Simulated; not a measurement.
# C3H10Si2: results and run times by method

C3H10Si2 (SMILES C=C([SiH3])C[SiH3]) has 15 atoms, and is taken here as neutral and with spin multiplicity 1. A run at the CCSD(T)/def2-TZVPP level (317 basis functions) took 10 min, on 4 threads of an Intel Xeon Platinum 8488C (Sapphire Rapids).

Neighbour distances: Si–C 1.87 to 1.89 Å, C–C 1.33 to 1.50 Å, Si–H 1.49 Å, C–H 1.08 to 1.10 Å. Single points, run with an electronic-structure code. Each one ran with 4 threads of an Intel Xeon Platinum 8488C (Sapphire Rapids).

| Method | Basis | Energy (hartree) | Correlation energy (hartree) | HOMO–LUMO gap (eV) | Dipole (D) | Wall time | Notes |
| --- | --- | --- | --- | --- | --- | --- | --- |
| LDA | def2-TZVPP (317 functions) | −695.86228 | – | 4.81 | – | 2.2 s |  |
| revPBE-D4 | def2-TZVPP (317 functions) | −699.22620 | – | 4.89 | – | 3.2 s |  |
| B97M-V | def2-TZVPP (317 functions) | −699.20612 | – | 5.31 | – | 11 s |  |
| r²SCAN-D4 | def2-TZVPP (317 functions) | −699.22027 | – | 5.26 | 0.82 | 6.5 s | also forces |
| CAM-B3LYP-D4 | def2-TZVPP (317 functions) | −699.29978 | – | 9.35 | – | 7.0 s |  |
| HSE06-D4 | def2-TZVPP (317 functions) | −698.93927 | – | 6.13 | – | 6.0 s |  |
| PBE0-D4 | def2-TZVPP (317 functions) | −698.96128 | – | 6.91 | – | 5.5 s |  |
| B2PLYP | def2-TZVPP (317 functions) | −698.98923 | – | – | – | 10 s | 13 frozen orbitals |
| MP2 | def2-QZVPP (611 functions) | −698.16019 | −0.80759 | – | – | 46 s | 13 frozen orbitals |
| RPA@PBE | def2-TZVPP (317 functions) | −698.62645 | −1.36105 | – | – | 8.0 s | 13 frozen orbitals |
| CCSD(T) | def2-TZVPP (317 functions) | −698.18977 | −0.86067 | – | – | 10 min | 13 frozen orbitals |

With matching settings and hardware, B2PLYP/def2-TZVPP took about 4.6 times as long as LDA/def2-TZVPP, RPA@PBE/def2-TZVPP about 3.7 times and CCSD(T)/def2-TZVPP about 290 times. No ratio to LDA/def2-TZVPP is drawn for r²SCAN-D4/def2-TZVPP or MP2/def2-QZVPP, since the runs differ in settings.

The CCSD(T)/def2-TZVPP run was launched with `dft run in.yaml --threads 4 --pin off --events-out ev --progress --plain --max-ram 10444MiB`.

Each time is the wall time of a single run on a shared host, where other jobs can slow it. The program was a development build of December 2026, and later builds may differ in speed. Unless noted, its times include a search for a lower state from other starts. Results belong to these settings; their convergence is not shown here.
